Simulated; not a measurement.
# Be31AlS32: results and run times by method

The system is a supercell of composition Be31AlS32. A run at the HSE06 level (64 atoms, 1×1×1 shifted k mesh) finished in 17 s, on one NVIDIA GB200 GPU and 8 threads of an Arm Neoverse V2.

Cell: 64 atoms, edges of 9.676 Å, angles of 90°, 14.15 Å³ per atom. Single point with forces, populations and analysis of states, run with an electronic-structure code. Settings: plane waves to 420 eV with PAW; a 1×1×1 shifted k mesh; spin-polarised; symmetry off. HSE06 took 17 s on one NVIDIA GB200 GPU and 8 threads of an Arm Neoverse V2. Result: largest force 0.156 eV/Å.

At one k point in this cell, the results of HSE06 may be off.

Starting cell: 64 atoms, edges of 9.676 Å, angles of 90°, 14.15 Å³ per atom. Its atoms' positions may differ from those above. Relaxation of the atoms, run with an electronic-structure code. Further output: populations. Settings: plane waves to 420 eV with PAW; a 1×1×1 shifted k mesh; spin-polarised; symmetry off. PBEsol took 3.9 s on one NVIDIA GB200 GPU and 8 threads of an Arm Neoverse V2. Result: gap 0.18 eV, net moment 1.00 μB.

The HSE06 run was launched with `dft run in.yaml --threads 8 --pin off --max-ram 118750MiB --runs-dir r --events-out ev --progress --plain --backend cuda --devices 0, --max-vram 170GiB`.

Each time is the wall time of a single run on a shared host, where other jobs can slow it. Other jobs may have used the GPU too. The times of the program are those of a development build of December 2026. With spin, its times can include a search for a lower state. Gaps lie between the cell's highest filled and lowest empty level on the k mesh. The results hold for the settings shown, and need not be converged.
